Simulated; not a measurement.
# What PBEsol and HSE06 cost for FeB31N32

The system is a supercell of composition FeB31N32 with a charge of +1 per cell. A run at the HSE06 level (64 atoms, 1×1×1 shifted k mesh) needed 58 s, on 7 threads of an Arm Neoverse V2.

Cell: 64 atoms, edges of 7.212 Å, angles of 90°, 5.86 Å³ per atom. Single point with forces, populations and analysis of states, computed with an electronic-structure code. Settings: plane waves to 420 eV with PAW; a 1×1×1 shifted k mesh; no spin polarisation; symmetry off. HSE06 took 58 s on 7 threads of an Arm Neoverse V2. Result: gap 4.05 eV, largest force 0.316 eV/Å.

Starting cell: 64 atoms, edges of 7.212 Å, angles of 90°, 5.86 Å³ per atom. Its atoms' positions may differ from those above. Relaxation of the atoms, run with an electronic-structure code. Further output: populations. Settings: plane waves to 420 eV with PAW; a 1×1×1 shifted k mesh; no spin polarisation; symmetry off. PBEsol took 12 s on 7 threads of an Arm Neoverse V2. Result: gap 1.61 eV.

The HSE06 run was launched with `dft run in.yaml --threads 7 --pin off --max-ram 13300MiB --runs-dir r --events-out ev --progress --plain`.

Times are wall-clock times, each measured once on a host shared with other jobs, which makes it rough. The program was a development build of December 2026, and later builds may differ in speed. Gaps lie between the cell's highest filled and lowest empty level on the k mesh. The 1×1×1 mesh is coarse, and a denser one would cost more. Results belong to these settings; their convergence is not shown here.
